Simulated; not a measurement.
# GeSbH5: results and run times by method

GeSbH5 (SMILES [GeH3][SbH2]) has 7 atoms, and is taken here as neutral and with spin multiplicity 1. A run at the CCSD(T)/def2-TZVPP level (168 basis functions) needed 54 s, on 2 threads of an Arm Neoverse V2. Every run below took under a minute.

Neighbour distances: Ge–Sb 2.62 Å, Sb–H 1.71 Å, Ge–H 1.54 Å. Single points, run with an electronic-structure code. Settings: core potential. Hardware for each run: 2 threads of an Arm Neoverse V2.

| Method | Basis | Energy (hartree) | Correlation energy (hartree) | HOMO–LUMO gap (eV) | Dipole (D) | Wall time | Notes |
| --- | --- | --- | --- | --- | --- | --- | --- |
| LDA | def2-TZVPP (168 functions) | −2316.67486 | – | 4.85 | – | 1.0 s |  |
| BLYP-D4 | def2-TZVPP (168 functions) | −2320.25557 | – | 4.82 | – | 1.8 s |  |
| B97M-V | def2-TZVPP (168 functions) | −2319.86542 | – | 5.24 | – | 8.0 s |  |
| r²SCAN-D4 | def2-TZVPP (168 functions) | −2320.33556 | – | 5.39 | 0.20 | 4.1 s | also forces |
| HSE06-D4 | def2-TZVPP (168 functions) | −2319.99346 | – | 5.86 | – | 2.7 s |  |
| PBE0-D4 | def2-TZVPP (168 functions) | −2319.99581 | – | 6.60 | – | 2.3 s |  |
| r²SCANh-D4 | def2-TZVPP (168 functions) | −2320.31549 | – | 6.00 | – | 4.1 s |  |
| B2PLYP | def2-TZVPP (168 functions) | −2319.66540 | – | – | – | 4.2 s | 13 frozen orbitals |
| MP2 | def2-QZVPP (321 functions) | −2318.70299 | −1.13031 | – | – | 12 s | 13 frozen orbitals |
| RPA@PBE | def2-TZVPP (168 functions) | −2318.45090 | −0.96979 | – | – | 3.9 s | 13 frozen orbitals |
| CCSD(T) | def2-TZVPP (168 functions) | −2318.19221 | −0.66378 | – | – | 54 s | 13 frozen orbitals |

On like hardware and at like settings, B2PLYP/def2-TZVPP took about 4.2 times as long as LDA/def2-TZVPP, RPA@PBE/def2-TZVPP about 3.9 times and CCSD(T)/def2-TZVPP about 54 times. No ratio to LDA/def2-TZVPP is drawn for r²SCAN-D4/def2-TZVPP or MP2/def2-QZVPP, since the runs differ in settings.

The CCSD(T)/def2-TZVPP run was launched with `dft run in.yaml --threads 2 --pin off --events-out ev --progress --plain --max-ram 4352MiB`.

Times are wall-clock times, each measured once on a host shared with other jobs, which makes it rough. The times of the program are those of a development build of December 2026. Unless noted, its times include a search for a lower state from other starts. Results belong to these settings; their convergence is not shown here.
